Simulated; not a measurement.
What PBE and CCSD(T) cost for SnNH9O

SnNH9O has 12 atoms, and is taken here as neutral and with spin multiplicity 1. A run at the CCSD(T)/def2-TZVPP level (238 basis functions) needed 2.4 min, on 3 threads of an Intel Xeon at 2.3 GHz. Every run below took under five minutes.

Neighbour distances: Sn–H 1.70 to 1.72 Å, O–H 0.96 to 0.98 Å, N–H 1.01 Å. No bond of normal length joins SnH4, H2O and NH3, which come within 1.87 Å. The geometry need not be a minimum. Single points, run with an electronic-structure code. Settings: core potential. Hardware for each run: 3 threads of an Intel Xeon at 2.3 GHz.

Method     Basis                       Energy (hartree)  Correlation energy (hartree)  HOMO–LUMO gap (eV)  Wall time  Notes
BLYP-D4    def2-TZVPP (238 functions)  −349.63446        –                             –                   2.2 s
PBE-D4     def2-TZVPP (238 functions)  −349.56248        –                             –                   2.3 s
B97M-V     def2-TZVPP (238 functions)  −349.70189        –                             –                   7.0 s
r²SCAN-D4  def2-TZVPP (238 functions)  −349.73345        –                             –                   3.2 s
B3LYP-D4   def2-TZVPP (238 functions)  −349.82614        –                             –                   3.3 s
PBE0-D4    def2-TZVPP (238 functions)  −349.58338        –                             8.18                3.3 s
ωB97M-V    def2-TZVPP (238 functions)  −349.60219        –                             –                   8.0 s
B2PLYP     def2-TZVPP (238 functions)  −349.41351        –                             –                   6.5 s      6 frozen orbitals
MP2        def2-QZVPP (466 functions)  −349.05048        −1.10576                      –                   25 s       6 frozen orbitals
RPA@PBE    def2-TZVPP (238 functions)  −349.24823        −1.35675                      –                   9.0 s      6 frozen orbitals
CCSD(T)    def2-TZVPP (238 functions)  −348.85081        −0.91474                      –                   2.4 min    6 frozen orbitals

No ratio to PBE-D4/def2-TZVPP is drawn for the higher levels, because of different settings or possibly different loads on the hosts.

The CCSD(T)/def2-TZVPP run was launched with:
    dft run in.yaml --threads 3 --pin off --events-out ev --progress --plain --max-ram 6092MiB

Each time is the wall time of a single run on a host shared with other jobs, which makes it rough. The times of the program are those of a development build of December 2026. Unless noted, its times include a search for a lower state from other starts. Results belong to these settings; their convergence is not shown here.
